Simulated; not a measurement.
# What r²SCAN and CCSD(T) cost for Si2PH6

Si2PH6 (SMILES [SiH3][P][SiH3]) has 9 atoms, and is taken here as neutral and with spin multiplicity 2. A run at the CCSD(T)/def2-SVP level (84 basis functions) took 6.3 s, on 2 threads of an Arm Neoverse V1. Every run below took under ten seconds.

Neighbour distances: Si–P 2.26 Å, Si–H 1.49 to 1.50 Å. Single points, run with an electronic-structure code. Settings: unrestricted. Hardware for each run: 2 threads of an Arm Neoverse V1.
- PBE0 (def2-TZVPD, 183 functions; also forces): 8.4 s; energy −923.56290 hartree, dipole 0.52 D
- MP2 (def2-TZVPP, 210 functions; 15 frozen orbitals): 5.7 s; energy −922.49967 hartree, correlation energy −0.38472 hartree
- CCSD(T) (def2-SVP, 84 functions; 15 frozen orbitals): 6.3 s; energy −922.16464 hartree, correlation energy −0.37493 hartree

No ratio to PBE0/def2-TZVPD is drawn for MP2/def2-TZVPP or CCSD(T)/def2-SVP, since the runs differ in settings.

Another geometry was used too. Neighbour distances: Si–P 2.22 to 2.23 Å, Si–H 1.46 Å. Single point, run with an electronic-structure code. Settings: def2-SVP (84 functions); unrestricted; no search from other starts. r²SCAN-D4 took 3.3 s on 2 threads of an Arm Neoverse V1. Result: energy −923.53796 hartree.

The CCSD(T)/def2-SVP run was launched with `dft run input.yaml --threads 2 --pin off --max-ram 4350MiB --events-out events.jsonl --progress --plain --runs-dir runs`.

Times are wall-clock times, each measured once on a host shared with other jobs, which makes it rough. The times of the program are those of a development build of December 2026. Unless noted, its times include a search for a lower state from other starts. The results hold for the settings shown, and need not be converged.
